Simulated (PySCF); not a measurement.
Timings for C8H8BrP: ωB97X-D and PBE0

C8H8BrP (SMILES Brc1cpccc1C1CC1) has 18 atoms, and is taken here as neutral and with spin multiplicity 1. An NMR calculation at the PBE0/pcSseg-1 level (241 basis functions) needed 54 s in PySCF, on 1 thread of an Arm Neoverse V1.

Neighbour distances: C–Br 1.90 Å, C–P 1.73 to 1.74 Å, C–C 1.39 to 1.51 Å, C–H 1.09 to 1.10 Å. NMR calculations, run with PySCF 2.14.0 (with in-house routines). Settings: pcSseg-1 (241 functions); density fitting. Each one ran with 1 thread of an Arm Neoverse V1.

Method   Mean C shielding (ppm)  Mean H shielding (ppm)  HOMO–LUMO gap (eV)  Wall time  Notes
PBE0     82.2                    27.30                   5.32                54 s       continuum solvent, cyclohexane
ωB97X-D  81.6                    27.49                   8.65                79 s

No cost ratio is given, since the runs differ in settings.

Times are wall-clock times, each measured once on a shared host, where other jobs can slow it. The results hold for the settings shown, and need not be converged.
